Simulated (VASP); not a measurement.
# Timings for CaBi3: LDA, r²SCAN and more

The system is a crystal of composition CaBi3. A run at the r²SCAN level (4 atoms, 5×5×5 k mesh) finished in 2.6 min in VASP, with 1 MPI rank on an AMD EPYC (Zen 5). Every run below took under five minutes.

Cell: 4 atoms, space group Pm-3m, edges of 4.972 Å, angles of 90°, 30.73 Å³ per atom. Single points, run with VASP 6.6.1. Settings: no spin polarisation.
- LDA (plane waves to 500 eV with PAW (Bi_d, Ca_sv); 5×5×5 mesh): 25 s with 1 MPI rank on an AMD EPYC 7R13 (Zen 3); no gap, pressure −3.1 GPa
- PBEsol (plane waves to 500 eV with PAW (Bi_d, Ca_sv); 8×8×8 mesh; also fields on a grid): 80 s with 1 MPI rank on an Intel Xeon; no gap, pressure −1.6 GPa
- r²SCAN (plane waves to 550 eV with PAW (Bi_d, Ca_sv); 5×5×5 mesh): 2.6 min with 1 MPI rank on an AMD EPYC (Zen 5); no gap, pressure 0.0 GPa

No ratio to LDA is drawn for r²SCAN, since the runs differ in hardware and settings. The time of r²SCAN includes a first step with PBE, which took 30 s.

Each step of the r²SCAN run was launched with `mpirun -np 1 vasp_std > vasp.out`.

Times are wall-clock times, each measured once on a shared host, where other jobs can slow it. Results belong to these settings; their convergence is not shown here.
